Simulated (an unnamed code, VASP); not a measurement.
# What PBE and r²SCAN cost for MnIr

The system is a crystal of composition MnIr. A run at the r²SCAN level (2 atoms, 12×12×12 k mesh) finished in 2.8 min in VASP, with 1 MPI rank on an Intel Xeon Platinum 8481C (Sapphire Rapids).

Starting cell: 2 atoms, space group Fm-3m, edges of 3.233 Å, angles of 60°, 11.95 Å³ per atom. Relaxation of cell and atoms, computed with the unnamed code. Further output: populations. Settings: plane waves to 420 eV with PAW; a 6×6×6 k mesh; spin-polarised; PBE. Result: relaxed volume 15.42 Å³/atom, no gap, net moment 2.81 μB.

Another cell: 2 atoms, space group Fm-3m, edges of 3.407 Å, angles of 60°, 13.98 Å³ per atom. Single point, computed with VASP 6.6.1. Settings: plane waves to 550 eV with PAW (Ir, Mn_pv); a 12×12×12 k mesh; no spin polarisation. r²SCAN took 2.8 min with 1 MPI rank on an Intel Xeon Platinum 8481C (Sapphire Rapids). Result: no gap, pressure 4.5 GPa.

The time of r²SCAN includes a first step with PBE, which took 38 s.

Each step of the r²SCAN run was launched with `mpirun -np 1 vasp_std > vasp.out`.

Each time is the wall time of a single run on a host shared with other jobs, which makes it rough. The unnamed code was a development build of December 2026. Results belong to these settings; their convergence is not shown here.
